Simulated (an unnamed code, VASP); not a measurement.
# How long does r²SCAN take for SnSi3?

The system is a crystal of composition SnSi3. A relaxation of cell and atoms at the r²SCAN level (4 atoms, 12×12×12 k mesh) finished in 54 s in the unnamed code, on 1 thread of an Arm Neoverse V2.

Starting cell: 4 atoms, space group Fm-3m, edges of 4.669 Å, angles of 60°, 17.99 Å³ per atom. Relaxation of cell and atoms, run with the unnamed code. Settings: plane waves to 500 eV with PAW; a 12×12×12 k mesh; no spin polarisation. r²SCAN took 54 s on 1 thread of an Arm Neoverse V2. Result: relaxed volume 17.96 Å³/atom, no gap.

Another cell: 4 atoms, space group Fm-3m, edges of 4.692 Å, angles of 60°, 18.26 Å³ per atom. Single point with fields on a grid, computed with VASP 6.6.1. Settings: plane waves to 500 eV with PAW (Si, Sn_d); a 12×12×12 k mesh; no spin polarisation; PBE. Result: no gap, pressure −0.1 GPa.

The r²SCAN run was launched with `dft run input.yaml --threads 1 --pin off --max-ram 2560MiB --backend cpu --events-out ev --progress --plain --runs-dir out`.

Each time is the wall time of a single run on a host shared with other jobs, which makes it rough. The times of the unnamed code are those of a development build of December 2026. Results belong to these settings; their convergence is not shown here.
